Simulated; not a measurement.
The cost of calculations on In8Sb8H22

In8Sb8H22 has 38 atoms, and is taken here as neutral and with spin multiplicity 1. A run at the PBE0-D4/def2-SVP level (526 basis functions) needed 7.0 s, on one NVIDIA H100 GPU and 2 threads of an AMD EPYC 7R13 (Zen 3), building on an earlier run.

Neighbour distances: In–Sb 2.85 to 2.95 Å, Sb–H 1.72 Å, In–H 1.73 to 1.75 Å. Single points, run with an electronic-structure code. Settings: def2-SVP (526 functions); no search from other starts; density fitting; core potential; started from an earlier run. Each run used one NVIDIA H100 GPU and 2 threads of an AMD EPYC 7R13 (Zen 3).

Method     Energy (hartree)  HOMO–LUMO gap (eV)  Dipole (D)  Wall time  Notes
PBE-D4     −3456.52458       2.99                0.27        8.0 s      also forces
r²SCAN-D4  −3457.86319       3.35                –           7.0 s
PBE0-D4    −3456.65975       4.46                –           7.0 s

No ratio to PBE-D4 is drawn for r²SCAN-D4 or PBE0-D4, since the runs differ in settings.

The PBE0-D4 run was launched with:
    dft run in.yaml --threads 2 --pin off --events-out ev --progress --plain --max-ram 22528MiB --backend cuda --devices 0, --max-vram 18GiB

Each time is the wall time of a single run on a host shared with other jobs, which makes it rough. Other jobs may have used the GPU too. The program was a development build of December 2026, and later builds may differ in speed. The results hold for the settings shown, and need not be converged.
